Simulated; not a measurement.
Si5N3: results and run times by method

The system is a crystal of composition Si5N3. A run at the r²SCAN level (8 atoms, 8×6×6 k mesh) took 1.7 min, on 1 thread of an Intel Xeon Platinum 8259CL (Cascade Lake). Every run below took under five minutes.

Starting cell: 8 atoms, space group Pm, edges of 4.445, 5.204 and 5.892 Å, angles of 90°, 109° and 90°, 16.11 Å³ per atom. Relaxation of cell and atoms, run with an electronic-structure code. Settings: plane waves to 420 eV with PAW; a 4×4×4 k mesh; no spin polarisation. PBE took 96 s on 1 thread of an Intel Xeon Platinum 8259CL (Cascade Lake). Result: relaxed volume 16.70 Å³/atom, no gap.

Another cell: 8 atoms, space group Pm, edges of 4.364, 5.291 and 6.171 Å, angles of 90°, 110° and 90°, 16.74 Å³ per atom. Single point with forces and stress, computed with an electronic-structure code. Settings: plane waves to 500 eV with PAW; an 8×6×6 k mesh; no spin polarisation. r²SCAN took 1.7 min on 1 thread of an Intel Xeon Platinum 8259CL (Cascade Lake). Result: no gap, pressure −2.9 GPa, largest force 0.413 eV/Å.

The r²SCAN run was launched with:
    dft run input.yaml --threads 1 --pin off --max-ram 2560MiB --backend cpu --events-out ev --progress --plain --runs-dir out

Times are wall-clock times, each measured once on a host shared with other jobs, which makes it rough. The program was a development build of December 2026, and later builds may differ in speed. Results belong to these settings; their convergence is not shown here.
